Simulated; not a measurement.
# CaSiPH5 at 2 levels of theory: results, times and hardware

CaSiPH5 has 8 atoms, and is taken here as neutral and with spin multiplicity 1. A run at the r²SCAN-D4/def2-SVP level (85 basis functions) needed 7.5 s, on 1 thread of an AMD EPYC (Zen 3). Every run below took under ten seconds.

Neighbour distances include: Ca–P 3.13 Å, Ca–Si 2.73 Å, Si–P 2.27 Å, Ca–H 1.85 Å. Single points, run with an electronic-structure code. Each one ran with 1 thread of an AMD EPYC (Zen 3).

| Method | Basis | Energy (hartree) | Wall time | Notes |
| --- | --- | --- | --- | --- |
| r²SCAN-D4 | def2-SVP (85 functions) | −1310.94123 | 7.5 s | no search from other starts |
| HF | STO-3G (36 functions) | −1295.20222 | 1.1 s |  |

No ratio is drawn from the two times, since the runs differ in settings.

The r²SCAN-D4/def2-SVP run was launched with `dft run input.yaml --threads 1 --pin off --max-ram 2610MiB --events-out events.jsonl --progress --plain --runs-dir runs`.

Each time is the wall time of a single run on a host shared with other jobs, which makes it rough. The times of the program are those of a development build of December 2026. Unless noted, its times include a search for a lower state from other starts. The results hold for the settings shown, and need not be converged.
